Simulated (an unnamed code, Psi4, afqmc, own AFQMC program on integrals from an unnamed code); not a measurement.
# The cost of calculations on TiIF3

TiIF3 (SMILES [F][Ti]([F])([F])[I]) has 5 atoms, and is taken here as neutral and with spin multiplicity 1.

Neighbour distances: Ti–I 2.55 Å, Ti–F 1.74 Å. Single points, run with the unnamed code. Settings: core potential. Each run used 4 threads of an Arm Neoverse V1.

| Method | Basis | Energy (hartree) | Correlation energy (hartree) | HOMO–LUMO gap (eV) | Dipole (D) | Wall time | Notes |
| --- | --- | --- | --- | --- | --- | --- | --- |
| LDA | def2-TZVPP (207 functions) | −1442.81560 | – | 3.09 | – | 1.2 s |  |
| BLYP-D4 | def2-TZVPP (207 functions) | −1447.12020 | – | 3.08 | – | 2.2 s |  |
| B97M-V | def2-TZVPP (207 functions) | −1446.79837 | – | 3.48 | – | 9.5 s |  |
| r²SCAN-D4 | def2-TZVPP (207 functions) | −1447.11552 | – | 3.47 | 0.51 | 5.5 s | also forces |
| HSE06-D4 | def2-TZVPP (207 functions) | −1446.63503 | – | 4.37 | – | 3.8 s |  |
| PBE0-D4 | def2-TZVPP (207 functions) | −1446.65648 | – | 5.14 | – | 3.3 s |  |
| r²SCAN0-D4 | def2-TZVPP (207 functions) | −1446.99746 | – | 5.37 | – | 6.5 s |  |
| PBE-QIDH | def2-TZVPP (207 functions) | −1446.34808 | – | – | – | 7.0 s | 12 frozen orbitals |
| MP2 | def2-QZVPP (346 functions) | −1445.76990 | −1.95629 | – | – | 14 s | 12 frozen orbitals |
| RPA@PBE | def2-TZVPP (207 functions) | −1446.04383 | −2.39173 | – | – | 6.5 s | 12 frozen orbitals |
| CCSD(T) | def2-TZVPP (207 functions) | −1445.48492 | −1.70163 | – | – | 4.4 min | 12 frozen orbitals |

At the same numerical settings on the same kind of machine, PBE-QIDH/def2-TZVPP took about 5.6 times as long as LDA/def2-TZVPP, RPA@PBE/def2-TZVPP about 5.2 times and CCSD(T)/def2-TZVPP about 210 times. No ratio to LDA/def2-TZVPP is drawn for r²SCAN-D4/def2-TZVPP or MP2/def2-QZVPP, since the runs differ in settings.

Another geometry was used too. Neighbour distances: Ti–I 2.56 Å, Ti–F 1.72 Å. Single point, computed with afqmc (an in-house AFQMC program). Settings: def2-TZVP (188 functions); 32 correlated electrons; integrals made beforehand. AFQMC/CISD (phaseless, with the CISD trial state; statistical error 0.98 millihartree) result: energy −1444.86245 hartree.

Neighbour distances at the start: Ti–I 2.72 Å, Ti–F 1.89 to 1.91 Å. Geometry optimisations, run with the unnamed code. Settings: def2-SVP (99 functions); core potential.

| Method | Energy (hartree) | Dipole (D) | Wall time | Hardware |
| --- | --- | --- | --- | --- |
| PBE-D4 | −1446.14469 | 0.25 | 7.0 s | 4 threads, Arm Neoverse V1 |
| PBE0 | −1446.15181 | 0.31 | 10 s | 1 × NVIDIA H100 + 2 threads, AMD EPYC 7R13 (Zen 3) |

No ratio is drawn from the two times, since the runs differ in hardware and settings.

Neighbour distances: Ti–I 2.55 Å, Ti–F 1.74 Å. Single points, computed with Psi4 1.11. Settings: density fitting; core potential. Each one ran with 2 threads of an Intel Xeon at 2.5 GHz (Skylake/Cascade Lake).

| Method | Basis | Energy (hartree) | Correlation energy (hartree) | HOMO–LUMO gap (eV) | Dipole (D) | Notes |
| --- | --- | --- | --- | --- | --- | --- |
| PBE-D4 | def2-TZVPP (207 functions) | −1446.64358 | – | 3.16 | 0.55 |  |
| r²SCAN-D4 | def2-TZVPP (207 functions) | −1447.11564 | – | 3.47 | 0.51 |  |
| B3LYP-D4 | def2-TZVPP (207 functions) | −1447.24994 | – | 4.65 | 0.67 |  |
| MP2 | def2-QZVPP (346 functions) | −1445.76944 | −1.95593 | – | – | 12 frozen orbitals; density fitting for correlation |

No ratio to PBE-D4/def2-TZVPP is drawn for r²SCAN-D4/def2-TZVPP, B3LYP-D4/def2-TZVPP or MP2/def2-QZVPP, since the runs differ in settings.

The AFQMC/CISD/def2-TZVP run was launched with `afqmc ham --method phaseless --trial cisd --walkers 500 --populations 10 --least-time 60 --time-step 0.005 --steps-per-block 50 --equilibration-blocks 40 --max-blocks 4000 --target-error 0.00034 --factor-cut 1e-05 --seed 9588 --release-times 0.24,0.48,0.8,1.2 --release-step 0.04 --release-every 5 --taylor-order 6`.

Each time is the wall time of a single run on a shared host, where other jobs can slow it. Other jobs may have used the GPU too. The times of the unnamed code are those of a development build of December 2026. Unless noted, its times include a search for a lower state from other starts. Results belong to these settings; their convergence is not shown here.
